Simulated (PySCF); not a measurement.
# What BP86 and PBE0 cost for C4H2F3OP

C4H2F3OP (SMILES FC(F)(F)c1cpco1) has 11 atoms, and is taken here as neutral and with spin multiplicity 1. A TDDFT calculation at the PBE0/def2-SVPD level (212 basis functions) needed 43 s in PySCF, on 1 thread of an Arm Neoverse V2.

Neighbour distances include: C–P 1.71 to 1.77 Å, C–F 1.34 Å, C–O 1.34 Å, C–C 1.36 to 1.50 Å. TDDFT calculations with polarisability, computed with PySCF 2.14.0 (with in-house routines). Settings: def2-SVPD (212 functions); density fitting. Each one ran with 1 thread of an Arm Neoverse V2.
- BP86 (6 singlets and 5 triplets; Tamm–Dancoff): 29 s; lowest singlet excitation 5.33 eV, HOMO–LUMO gap 4.15 eV
- PBE0 (6 singlets and 2 triplets; also fields on a grid): 43 s; lowest singlet excitation 5.50 eV, HOMO–LUMO gap 6.00 eV
- X3LYP (3 singlets): 31 s; lowest singlet excitation 5.43 eV, HOMO–LUMO gap 5.72 eV

No ratio to BP86 is drawn for PBE0 or X3LYP, since the runs differ in settings.

Times are wall-clock times, each measured once on a host shared with other jobs, which makes it rough. Results belong to these settings; their convergence is not shown here.
